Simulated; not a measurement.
# How long does r²SCAN take for AlGeH5O?

AlGeH5O (SMILES [OH][AlH2-][GeH2+]) has 8 atoms, and is taken here as neutral and with spin multiplicity 1. A run at the r²SCAN-D4/def2-SVP level (89 basis functions) finished in 1.8 s, on 2 threads of an Arm Neoverse V1. Every run below took under ten seconds.

Neighbour distances include: Al–Ge 2.53 Å, Al–O 1.64 Å, Ge–H 1.58 Å, Al–H 1.53 to 1.59 Å. Single points, computed with an electronic-structure code. Each one ran with 2 threads of an Arm Neoverse V1.
- r²SCAN-D4 (def2-SVP, 89 functions; no search from other starts): 1.8 s; energy −2397.18337 hartree
- HF (STO-3G, 37 functions): 0.18 s; energy −2367.43059 hartree

No cost ratio is given, since the runs differ in settings.

The r²SCAN-D4/def2-SVP run was launched with `dft run input.yaml --threads 2 --pin off --max-ram 4350MiB --events-out events.jsonl --progress --plain --runs-dir runs`.

Times are wall-clock times, each measured once on a shared host, where other jobs can slow it. The times of the program are those of a development build of December 2026. Unless noted, its times include a search for a lower state from other starts. The results hold for the settings shown, and need not be converged.
